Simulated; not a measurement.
# AlSiO2F: results and run times by method

AlSiO2F (SMILES [F][Al-]12[O][Si+]1[O]2) has 5 atoms, and is taken here as neutral and with spin multiplicity 3, which need not be its ground state. A run at the PBE0/def2-TZVPD level (206 basis functions) needed 17 s, on 1 thread of an Arm Neoverse V2. Every run below took under a minute.

Neighbour distances: Al–Si 2.44 Å, Al–F 1.64 Å, Si–O 1.71 Å, Al–O 1.74 Å. Single point, run with an electronic-structure code. Settings: def2-TZVPD (206 functions); unrestricted. PBE0 took 17 s on 1 thread of an Arm Neoverse V2. Result: energy −781.96391 hartree.

Another geometry was used too. Neighbour distances: Al–Si 2.43 Å, Al–F 1.64 Å, Si–O 1.69 Å, Al–O 1.73 Å. Single point, computed with an electronic-structure code. Settings: def2-SVP (78 functions); unrestricted; no search from other starts. r²SCAN-D4 took 4.2 s on 1 thread of an Arm Neoverse V2. Result: energy −781.77738 hartree.

The PBE0/def2-TZVPD run was launched with `dft run input.yaml --threads 1 --pin off --max-ram 2610MiB --events-out events.jsonl --progress --plain --runs-dir runs`.

Each time is the wall time of a single run on a shared host, where other jobs can slow it. The times of the program are those of a development build of December 2026. Unless noted, its times include a search for a lower state from other starts. The results hold for the settings shown, and need not be converged.
